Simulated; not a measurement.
The cost of calculations on C3H8BFGe

C3H8BFGe (SMILES C=C(C)[B](F)[GeH3]) has 14 atoms, and is taken here as neutral and with spin multiplicity 1. A run at the CCSD(T)/def2-SVP level (142 basis functions) finished in 11 s, on 4 threads of an AMD EPYC 9R45 (Zen 5). Every run below took under a minute.

Neighbour distances include: B–Ge 2.10 Å, B–F 1.33 Å, C–C 1.35 to 1.51 Å, B–C 1.56 Å. Single points, computed with an electronic-structure code. Each run used 4 threads of an AMD EPYC 9R45 (Zen 5).

Method   Basis                       Energy (hartree)  Correlation energy (hartree)  HOMO–LUMO gap (eV)  Dipole (D)  Wall time  Notes
PBE0     def2-SVPD (205 functions)   −2319.88636       –                             5.97                1.91        2.4 s      also forces
MP2      def2-TZVPP (315 functions)  −2318.98344       −1.10398                      –                   –           4.2 s      14 frozen orbitals
CCSD(T)  def2-SVP (142 functions)    −2318.32669       −0.99153                      –                   –           11 s       14 frozen orbitals

No ratio to PBE0/def2-SVPD is drawn for MP2/def2-TZVPP or CCSD(T)/def2-SVP, since the runs differ in settings.

Another geometry was used too. Neighbour distances include: B–Ge 2.03 Å, B–F 1.32 Å, C–C 1.34 to 1.50 Å, B–C 1.56 Å. Single point, computed with an electronic-structure code. Settings: def2-SVP (142 functions); no search from other starts. r²SCAN-D4 took 0.83 s on 4 threads of an AMD EPYC 9R45 (Zen 5). Result: energy −2320.26636 hartree.

The CCSD(T)/def2-SVP run was launched with:
    dft run input.yaml --threads 4 --pin off --max-ram 7830MiB --events-out events.jsonl --progress --plain --runs-dir runs

Each time is the wall time of a single run on a host shared with other jobs, which makes it rough. The program was a development build of December 2026, and later builds may differ in speed. Unless noted, its times include a search for a lower state from other starts. The results hold for the settings shown, and need not be converged.
